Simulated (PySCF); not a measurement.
# Timings for C3H3DyO6: r²SCAN, B3LYP and more

C3H3DyO6 has 13 atoms, and is taken here as neutral and with spin multiplicity 1. A run at the B3LYP level (174 basis functions) needed 6.7 s in PySCF, on 4 threads of an AMD EPYC 9R45 (Zen 5), building on an earlier run. Every run below took under a minute.

Neighbour distances: Dy–O 2.33 Å, Dy–C 2.67 Å, C–O 1.26 Å, C–H 1.11 Å. Single points with forces, run with PySCF 2.14.0. Settings: Dy lcecp-1-SVP with ECP55, O def2-SVP, C def2-SVP, H def2-SVP (174 functions); density fitting; 9 f electrons in the core, outside the multiplicity; started from an earlier run. Each one ran with 4 threads of an AMD EPYC 9R45 (Zen 5).

| Method | Energy (hartree) | HOMO–LUMO gap (eV) | Wall time |
| --- | --- | --- | --- |
| M06-L | −604.37057 | 5.97 | 11 s |
| r²SCAN | −604.15995 | 5.92 | 10 s |
| B3LYP | −604.43464 | 7.54 | 6.7 s |
| ωB97X | −604.28804 | 12.83 | 9.1 s |

No ratio to M06-L is drawn for B3LYP or ωB97X, because of a start from an earlier run.

The B3LYP run was launched with `OMP_NUM_THREADS=4 python run.py`.

Each time is the wall time of a single run on a shared host, where other jobs can slow it. The results hold for the settings shown, and need not be converged.
